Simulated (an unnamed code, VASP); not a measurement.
# CsAu: results and run times by method

The system is a crystal of composition CsAu. A relaxation of cell and atoms at the HSE06 level (2 atoms, 4×4×4 k mesh) needed 5.1 min in VASP, with 4 MPI ranks on an Intel Xeon Platinum 8488C (Sapphire Rapids).

Starting cell: 2 atoms, space group Pm-3m, edges of 4.258 Å, angles of 90°, 38.60 Å³ per atom. Relaxations of cell and atoms, run with VASP 6.6.1. Settings: plane waves to 600 eV with PAW (Au, Cs_sv); no spin polarisation.

| Method | k mesh | Relaxed volume (Å³/atom) | Gap (eV) | Wall time | Hardware | Notes |
| --- | --- | --- | --- | --- | --- | --- |
| PBE | 6×6×6 | 41.98 | 1.07 | 30 s | 1 MPI rank, Intel Xeon 6975P-C (Granite Rapids) |  |
| r²SCAN | 6×6×6 | 39.30 | 1.31 | 2.5 min | 1 MPI rank, Intel Xeon Platinum 8488C (Sapphire Rapids) |  |
| HSE06 | 4×4×4 | 42.41 | 1.29 | 5.1 min | 4 MPI ranks, Intel Xeon Platinum 8488C (Sapphire Rapids) | PRECFOCK = Fast |

No ratio to PBE is drawn for r²SCAN or HSE06, since the runs differ in hardware or settings. The cell relaxes to 39.30 Å³ per atom with r²SCAN, against 41.98 with PBE. The times of r²SCAN and HSE06 include a first step with PBE, which took 19 s and 5.3 s.

The cell is the same as at the start above. Single points with forces and stress, run with the unnamed code. Settings: a 4×4×4 k mesh; no spin polarisation.

| Method | Basis | Gap (eV) | Pressure (GPa) | Hardware | Notes |
| --- | --- | --- | --- | --- | --- |
| PBE | PAW with unfrozen cores, 240 eV | 0.97 | 1.1 | 1 thread, Intel Xeon 6975P-C (Granite Rapids) |  |
| r²SCAN | PAW, 500 eV | 1.30 | 0.2 | 1 thread, Intel Xeon at 2.5 GHz (Skylake/Cascade Lake) |  |
| HSE06 | PAW with unfrozen cores, 340 eV | 1.16 | 1.1 | 1 thread, Intel Xeon 6975P-C (Granite Rapids) |  |
| HSE06 | PAW, 420 eV | 1.16 | 1.1 | 1 × NVIDIA H100 + 2 threads, AMD EPYC 7R13 (Zen 3) | also fields on a grid |

No ratio to PBE is drawn for r²SCAN, HSE06 (CPU) or HSE06 (GPU), since the runs differ in hardware or settings.

Each step of the HSE06 (VASP) run was launched with `mpirun -np 4 vasp_std > vasp.out`.

Times are wall-clock times, each measured once on a host shared with other jobs, which makes it rough. Gaps are read on the k mesh, which can miss the band edges. The results hold for the settings shown, and need not be converged.
